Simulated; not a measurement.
# BHSO3: results and run times by method

BHSO3 (SMILES O=S1OB1O) has 6 atoms, and is taken here as neutral and with spin multiplicity 1. A run at the r²SCAN-D4/def2-SVP level (79 basis functions) needed 4.5 s, on 1 thread of an Intel Xeon at 2.5 GHz (Skylake/Cascade Lake).

Neighbour distances: S–O 1.46 to 1.83 Å, B–S 1.86 Å, B–O 1.31 Å, O–H 0.96 Å. Single points, computed with an electronic-structure code. Hardware for each run: 1 thread of an Intel Xeon at 2.5 GHz (Skylake/Cascade Lake).
- r²SCAN-D4 (def2-SVP, 79 functions; no search from other starts): 4.5 s; energy −648.86568 hartree
- HF (STO-3G, 30 functions): 1.4 s; energy −639.53226 hartree

No ratio is drawn from the two times, since the runs differ in settings.

The r²SCAN-D4/def2-SVP run was launched with `dft run input.yaml --threads 1 --pin off --max-ram 2610MiB --events-out events.jsonl --progress --plain --runs-dir runs`.

Times are wall-clock times, each measured once on a host shared with other jobs, which makes it rough. The times of the program are those of a development build of December 2026. Unless noted, its times include a search for a lower state from other starts. Results belong to these settings; their convergence is not shown here.
